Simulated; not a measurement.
How long does r²SCAN take for SnHOF?

SnHOF has 4 atoms, and is taken here as neutral and with spin multiplicity 1. A run at the r²SCAN-D4/def2-SVP level (59 basis functions) took 0.62 s, on 1 thread of an Intel Xeon 6975P-C (Granite Rapids). Every run below took under ten seconds.

Neighbour distances: Sn–O 1.98 Å, O–F 1.40 Å, Sn–H 1.93 Å. Single points, run with an electronic-structure code. Hardware for each run: 1 thread of an Intel Xeon 6975P-C (Granite Rapids).

Method     Basis                    Energy (hartree)  HOMO–LUMO gap (eV)  Wall time  Notes
r²SCAN-D4  def2-SVP (59 functions)  −389.67307        2.87                0.62 s     no search from other starts; core potential
HF         STO-3G (38 functions)    −6135.60445       –                   0.26 s

No cost ratio is given, since the runs differ in settings.

The r²SCAN-D4/def2-SVP run was launched with:
    dft run input.yaml --threads 1 --pin off --max-ram 2610MiB --events-out events.jsonl --progress --plain --runs-dir runs

Each time is the wall time of a single run on a host shared with other jobs, which makes it rough. The program was a development build of December 2026, and later builds may differ in speed. Unless noted, its times include a search for a lower state from other starts. Results belong to these settings; their convergence is not shown here.
